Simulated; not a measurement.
# C2H8BNS: results and run times by method

C2H8BNS (SMILES CN(C)BS) has 13 atoms, and is taken here as neutral and with spin multiplicity 1. A run at the CCSD(T)/def2-TZVPP level (278 basis functions) needed 2.1 min, on 4 threads of an Intel Xeon Platinum 8488C (Sapphire Rapids).

Neighbour distances include: B–S 1.81 Å, C–N 1.44 to 1.45 Å, B–N 1.39 Å, S–H 1.34 Å. Single points, run with an electronic-structure code. Each run used 4 threads of an Intel Xeon Platinum 8488C (Sapphire Rapids).

| Method | Basis | Energy (hartree) | Correlation energy (hartree) | HOMO–LUMO gap (eV) | Dipole (D) | Wall time | Notes |
| --- | --- | --- | --- | --- | --- | --- | --- |
| LDA | def2-TZVPP (278 functions) | −556.07857 | – | 5.02 | – | 1.4 s |  |
| BLYP-D4 | def2-TZVPP (278 functions) | −558.88523 | – | 5.11 | – | 1.9 s |  |
| B97M-V | def2-TZVPP (278 functions) | −558.85305 | – | 5.74 | – | 7.0 s |  |
| r²SCAN-D4 | def2-TZVPP (278 functions) | −558.82524 | – | 5.66 | 2.87 | 3.6 s | also forces |
| HSE06-D4 | def2-TZVPP (278 functions) | −558.60210 | – | 6.44 | – | 3.8 s |  |
| LC-ωPBE | def2-TZVPP (278 functions) | −558.73368 | – | 12.03 | – | 2.7 s |  |
| PBE0-D4 | def2-TZVPP (278 functions) | −558.62006 | – | 7.22 | – | 3.3 s |  |
| PBE-QIDH | def2-TZVPP (278 functions) | −558.50494 | – | – | – | 5.5 s | 9 frozen orbitals |
| MP2 | def2-QZVPP (538 functions) | −558.11012 | −0.90469 | – | – | 23 s | 9 frozen orbitals |
| RPA@PBE | def2-TZVPP (278 functions) | −558.56146 | −1.42952 | – | – | 5.5 s | 9 frozen orbitals |
| CCSD(T) | def2-TZVPP (278 functions) | −558.12552 | −0.93902 | – | – | 2.1 min | 9 frozen orbitals |

At the same numerical settings on the same kind of machine, PBE-QIDH/def2-TZVPP took about 3.9 times as long as LDA/def2-TZVPP, RPA@PBE/def2-TZVPP about 3.9 times and CCSD(T)/def2-TZVPP about 92 times. No ratio to LDA/def2-TZVPP is drawn for r²SCAN-D4/def2-TZVPP or MP2/def2-QZVPP, since the runs differ in settings.

The CCSD(T)/def2-TZVPP run was launched with `dft run in.yaml --threads 4 --pin off --events-out ev --progress --plain --max-ram 10444MiB`.

Each time is the wall time of a single run on a shared host, where other jobs can slow it. The program was a development build of December 2026, and later builds may differ in speed. Unless noted, its times include a search for a lower state from other starts. The results hold for the settings shown, and need not be converged.
